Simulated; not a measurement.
# CH3GaTe2 at 11 levels of theory: results, times and hardware

CH3GaTe2 (SMILES [TeH][CH]1[GaH][Te]1) has 7 atoms, and is taken here as neutral and with spin multiplicity 1. A run at the CCSD(T)/def2-TZVPP level (221 basis functions) needed 4.8 min, on 4 threads of an Arm Neoverse V1.

Neighbour distances include: Ga–Te 2.47 Å, C–Te 2.12 to 2.26 Å, Ga–C 1.94 Å, Te–H 1.66 Å. Single points, run with an electronic-structure code. Settings: core potential. Each run used 4 threads of an Arm Neoverse V1.

| Method | Basis | Energy (hartree) | Correlation energy (hartree) | HOMO–LUMO gap (eV) | Dipole (D) | Wall time | Notes |
| --- | --- | --- | --- | --- | --- | --- | --- |
| LDA | def2-TZVPP (221 functions) | −2496.64435 | – | 2.28 | – | 1.7 s |  |
| BLYP-D4 | def2-TZVPP (221 functions) | −2500.77362 | – | 2.27 | – | 2.9 s |  |
| B97M-V | def2-TZVPP (221 functions) | −2500.42102 | – | 2.61 | – | 13 s |  |
| r²SCAN-D4 | def2-TZVPP (221 functions) | −2500.98783 | – | 2.65 | 1.80 | 7.5 s | also forces |
| HSE06-D4 | def2-TZVPP (221 functions) | −2500.53163 | – | 3.23 | – | 5.5 s |  |
| LC-ωPBE | def2-TZVPP (221 functions) | −2500.58664 | – | 8.31 | – | 3.9 s |  |
| PBE0-D4 | def2-TZVPP (221 functions) | −2500.53779 | – | 3.97 | – | 4.8 s |  |
| PBE-QIDH | def2-TZVPP (221 functions) | −2499.86013 | – | – | – | 9.0 s | 18 frozen orbitals |
| MP2 | def2-QZVPP (400 functions) | −2498.80144 | −1.90814 | – | – | 25 s | 18 frozen orbitals |
| RPA@PBE | def2-TZVPP (221 functions) | −2498.58174 | −1.80451 | – | – | 7.5 s | 18 frozen orbitals |
| CCSD(T) | def2-TZVPP (221 functions) | −2498.17545 | −1.32741 | – | – | 4.8 min | 18 frozen orbitals |

On like hardware and at like settings, PBE-QIDH/def2-TZVPP took about 5.4 times as long as LDA/def2-TZVPP, RPA@PBE/def2-TZVPP about 4.5 times and CCSD(T)/def2-TZVPP about 170 times. No ratio to LDA/def2-TZVPP is drawn for r²SCAN-D4/def2-TZVPP or MP2/def2-QZVPP, since the runs differ in settings.

The CCSD(T)/def2-TZVPP run was launched with `dft run in.yaml --threads 4 --pin off --events-out ev --progress --plain --max-ram 10444MiB`.

Times are wall-clock times, each measured once on a host shared with other jobs, which makes it rough. The program was a development build of December 2026, and later builds may differ in speed. Unless noted, its times include a search for a lower state from other starts. The results hold for the settings shown, and need not be converged.
